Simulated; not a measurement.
C6H7Al at 2 levels of theory: results, times and hardware

C6H7Al (SMILES C#CCC#C[CH2][AlH2]) has 14 atoms, and is taken here as neutral and with spin multiplicity 1. A run at the r²SCAN-D4/def2-SVP level (137 basis functions) needed 1.5 s, on 4 threads of an Arm Neoverse V1. Every run below took under ten seconds.

Neighbour distances: Al–C 2.01 Å, C–C 1.20 to 1.46 Å, Al–H 1.55 Å, C–H 1.05 to 1.10 Å. Single points, computed with an electronic-structure code. Hardware for each run: 4 threads of an Arm Neoverse V1.

Method     Basis                     Energy (hartree)  Wall time  Notes
r²SCAN-D4  def2-SVP (137 functions)  −474.68869        1.5 s      no search from other starts
HF         STO-3G (46 functions)     −467.34165        0.18 s

No cost ratio is given, since the runs differ in settings.

The r²SCAN-D4/def2-SVP run was launched with:
    dft run input.yaml --threads 4 --pin off --max-ram 7830MiB --events-out events.jsonl --progress --plain --runs-dir runs

Times are wall-clock times, each measured once on a shared host, where other jobs can slow it. The program was a development build of December 2026, and later builds may differ in speed. Unless noted, its times include a search for a lower state from other starts. Results belong to these settings; their convergence is not shown here.
